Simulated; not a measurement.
# How long does PBE0 take for BSi6?

BSi6 has 7 atoms, and is taken here with a charge of +1 and with spin multiplicity 3, which need not be its ground state. A run at the PBE0-D4/def2-TZVP level (253 basis functions) finished in 28 s, on 4 threads of an Arm Neoverse V1.

Neighbour distances: Si–Si 2.34 to 2.45 Å, B–Si 1.91 to 2.23 Å. Single points, computed with an electronic-structure code. Settings: def2-TZVP (253 functions); unrestricted; no search from other starts. Each run used 4 threads of an Arm Neoverse V1.
- PBE-D4 (started from an earlier run): 8.5 s; energy −1760.62244 hartree
- BHLYP-D4 (started from an earlier run): 26 s; energy −1761.45560 hartree
- PBE0-D4: 28 s; energy −1760.75038 hartree

No ratio to PBE-D4 is drawn for BHLYP-D4 or PBE0-D4, because of different settings or a start from an earlier run.

The PBE0-D4 run was launched with `dft run in.yaml --threads 4 --pin off --events-out ev --progress --plain --max-ram 4787MiB`.

Each time is the wall time of a single run on a shared host, where other jobs can slow it. The times of the program are those of a development build of December 2026. The results hold for the settings shown, and need not be converged.
